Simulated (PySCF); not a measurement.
# The cost of calculations on C2N2Sm

C2N2Sm has 5 atoms, and is taken here as neutral and with spin multiplicity 1. A run at the B3LYP level (87 basis functions) finished in 3.3 s in PySCF, on 2 threads of an Arm Neoverse V1, building on an earlier run. Every run below took under ten seconds.

Neighbour distances: Sm–C 2.54 Å, C–N 1.18 Å. Single points with forces, computed with PySCF 2.14.0. Settings: Sm lcecp-0-SVP with ECP52, C def2-SVP, N def2-SVP (87 functions); density fitting; 6 f electrons in the core, outside the multiplicity; started from an earlier run. Hardware for each run: 2 threads of an Arm Neoverse V1.

| Method | Energy (hartree) | HOMO–LUMO gap (eV) | Dipole (D) | Wall time |
| --- | --- | --- | --- | --- |
| BLYP | −214.35230 | 3.30 | 7.43 | 3.5 s |
| r²SCAN | −214.31630 | 4.46 | 7.80 | 4.9 s |
| B3LYP | −214.42757 | 5.08 | 7.75 | 3.3 s |
| ωB97X | −214.37212 | 9.97 | 8.09 | 4.5 s |

No ratio to BLYP is drawn for r²SCAN, B3LYP or ωB97X, because of a start from an earlier run.

The B3LYP run was launched with `OMP_NUM_THREADS=2 python run.py`.

Times are wall-clock times, each measured once on a host shared with other jobs, which makes it rough. The results hold for the settings shown, and need not be converged.
